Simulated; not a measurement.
# What HF and r²SCAN cost for C2H8MgSn

C2H8MgSn has 12 atoms, and is taken here as neutral and with spin multiplicity 1. A run at the r²SCAN-D4/def2-SVP level (112 basis functions) took 2.6 s, on 2 threads of an Arm Neoverse V1.

Neighbour distances: C–C 1.34 Å, Sn–H 1.79 to 1.84 Å, Mg–H 1.62 to 1.64 Å, C–H 1.08 Å. No bond of normal length joins C2H4, MgH2 and SnH2, which come within 2.60 Å. Single points, run with an electronic-structure code. Each one ran with 2 threads of an Arm Neoverse V1.
- r²SCAN-D4 (def2-SVP, 112 functions; no search from other starts; core potential): 2.6 s; energy −495.15441 hartree
- HF (STO-3G, 54 functions): 0.44 s; energy −6239.67075 hartree

No ratio is drawn from the two times, since the runs differ in settings.

The r²SCAN-D4/def2-SVP run was launched with `dft run input.yaml --threads 2 --pin off --max-ram 4350MiB --events-out events.jsonl --progress --plain --runs-dir runs`.

Times are wall-clock times, each measured once on a host shared with other jobs, which makes it rough. The times of the program are those of a development build of December 2026. Unless noted, its times include a search for a lower state from other starts. The results hold for the settings shown, and need not be converged.
